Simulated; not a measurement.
# AlNH5SCl: results and run times by method

AlNH5SCl has 9 atoms, and is taken here as neutral and with spin multiplicity 1. A geometry optimisation at the PBE0-D4/def2-SVP level (93 basis functions) finished in 23 s, on 2 threads of an Arm Neoverse V1. Every run below took under a minute.

Neighbour distances at the start include: Al–Cl 2.10 Å, Al–N 1.87 Å, S–H 1.35 to 1.39 Å, Al–H 1.57 Å. No bond of normal length joins AlNH3Cl and H2S, which come within 2.26 Å. Geometry optimisation, computed with an electronic-structure code. Settings: def2-SVP (93 functions). PBE0-D4 took 23 s on 2 threads of an Arm Neoverse V1. Result: energy −1157.83604 hartree, dipole 3.79 D.

Neighbour distances at the start include: Al–Cl 2.20 Å, Al–N 1.76 Å, S–H 1.34 to 1.37 Å, Al–H 1.56 Å. No bond of normal length joins AlNH3Cl and H2S, which come within 2.58 Å. Geometry optimisation, run with an electronic-structure code. Settings: def2-SVP (93 functions). HF took 27 s on 2 threads of an Arm Neoverse V1. Result: energy −1156.04017 hartree, dipole 3.30 D.

The PBE0-D4 run was launched with `dft run input.yaml --threads 2 --pin off --max-ram 3072MiB --backend cpu --events-out ev --progress --plain --runs-dir out`.

Times are wall-clock times, each measured once on a shared host, where other jobs can slow it. The program was a development build of December 2026, and later builds may differ in speed. Unless noted, its times include a search for a lower state from other starts. Results belong to these settings; their convergence is not shown here.
